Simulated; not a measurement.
# C4H6FN: results and run times by method

C4H6FN (SMILES FC=C1CNC1) has 12 atoms, and is taken here as neutral and with spin multiplicity 1. A run at the r²SCAN-D4/def2-SVP level (114 basis functions) needed 1.3 s, on 2 threads of an Intel Xeon Platinum 8375C (Ice Lake).

Neighbour distances include: C–F 1.35 Å, C–N 1.47 Å, C–C 1.32 to 1.50 Å, N–H 1.01 Å. Single points, computed with an electronic-structure code. Each one ran with 2 threads of an Intel Xeon Platinum 8375C (Ice Lake).
- r²SCAN-D4 (def2-SVP, 114 functions; no search from other starts): 1.3 s; energy −310.14810 hartree
- HF (STO-3G, 36 functions): 0.18 s; energy −304.81609 hartree

No cost ratio is given, since the runs differ in settings.

The r²SCAN-D4/def2-SVP run was launched with `dft run input.yaml --threads 2 --pin off --max-ram 4350MiB --events-out events.jsonl --progress --plain --runs-dir runs`.

Each time is the wall time of a single run on a host shared with other jobs, which makes it rough. The times of the program are those of a development build of December 2026. Unless noted, its times include a search for a lower state from other starts. The results hold for the settings shown, and need not be converged.
